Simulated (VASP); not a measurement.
# How long does r²SCAN take for Na4HgP2?

The system is a periodic cell of composition Na4HgP2 with a charge of +1 per cell. A run at the r²SCAN level (7 atoms, 4×5×2 k mesh) finished in 53 min in VASP, with 1 MPI rank on an Intel Xeon (Emerald Rapids).

Cell: 7 atoms, space group P1, edges of 4.980, 5.001 and 9.075 Å, angles of 106.5°, 91.5° and 119.2°, 26.50 Å³ per atom. Single points with forces, stress and populations, run with VASP 6.6.1. Settings: a 4×5×2 k mesh; spin-polarised.

| Method | Basis | Gap (eV) | Largest force (eV/Å) | Net moment (μB) | Wall time | Hardware | Notes |
| --- | --- | --- | --- | --- | --- | --- | --- |
| PBE | PAW (Hg, Na_pv, P), 520 eV | none | 2.162 | 0.49 | 2.7 min | 1 MPI rank, Intel Xeon 6975P-C (Granite Rapids) |  |
| r²SCAN | PAW (Hg, Na_pv, P), 550 eV | none | 2.037 | 0.89 | 53 min | 1 MPI rank, Intel Xeon (Emerald Rapids) | also fields on a grid |

No cost ratio is given, since the runs differ in hardware and settings. The forces show that the atoms are well away from equilibrium. The time of r²SCAN includes a first step with PBE, which took 12 min.

Each step of the r²SCAN run was launched with `mpirun -np 1 vasp_std > vasp.out`.

Each time is the wall time of a single run on a host shared with other jobs, which makes it rough. Results belong to these settings; their convergence is not shown here.
